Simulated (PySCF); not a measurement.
C5H4F4S: results and run times by method

C5H4F4S (SMILES FC1C=C(C(F)(F)F)SC1) has 14 atoms, and is taken here as neutral and with spin multiplicity 1. An NMR calculation at the PBE0/pcSseg-1 level (197 basis functions) needed 29 s in PySCF, on 1 thread of an AMD EPYC 7R43 (Zen 3). Every run below took under a minute.

Neighbour distances: C–S 1.74 to 1.83 Å, C–F 1.34 to 1.39 Å, C–C 1.33 to 1.53 Å, C–H 1.08 to 1.10 Å. NMR calculations with field gradients, computed with PySCF 2.14.0 (with in-house routines). Settings: density fitting. Each one ran with 1 thread of an AMD EPYC 7R43 (Zen 3).

Method  Basis                     Mean C shielding (ppm)  Mean H shielding (ppm)  HOMO–LUMO gap (eV)  Wall time
PBE0    pcSseg-1 (197 functions)  75.8                    26.68                   5.75                29 s
ωB97X   6-311G** (212 functions)  83.8                    27.30                   10.20               47 s

No ratio is drawn from the two times, since the runs differ in settings.

Times are wall-clock times, each measured once on a shared host, where other jobs can slow it. The results hold for the settings shown, and need not be converged.
